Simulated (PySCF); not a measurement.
How long does B3LYP take for C6H12O2Si?

C6H12O2Si (SMILES COC(=O)[SiH]1CCCC1) has 21 atoms, and is taken here as neutral and with spin multiplicity 1. A run at the B3LYP/def2-SVP level (190 basis functions) needed 16 s in PySCF, on 1 thread of an Arm Neoverse V2. Every run below took under a minute.

Neighbour distances include: Si–C 1.91 to 1.92 Å, C–O 1.21 to 1.43 Å, C–C 1.53 Å, Si–H 1.47 Å. NMR calculation with field gradients, computed with PySCF 2.14.0 (with in-house routines). Settings: 6-31G* (154 functions); density fitting. B97-2 took 25 s on 1 thread of an Arm Neoverse V2. Result: mean C shielding 144.5 ppm, mean H shielding 30.23 ppm, HOMO–LUMO gap 6.70 eV.

The geometry is the same as above. Single point, run with PySCF 2.14.0 (with in-house routines). Settings: def2-SVP (190 functions); density fitting. B3LYP took 16 s on 1 thread of an Arm Neoverse V2. Result: energy −675.45986 hartree, HOMO–LUMO gap 6.55 eV, dipole 1.17 D.

Times are wall-clock times, each measured once on a host shared with other jobs, which makes it rough. Results belong to these settings; their convergence is not shown here.
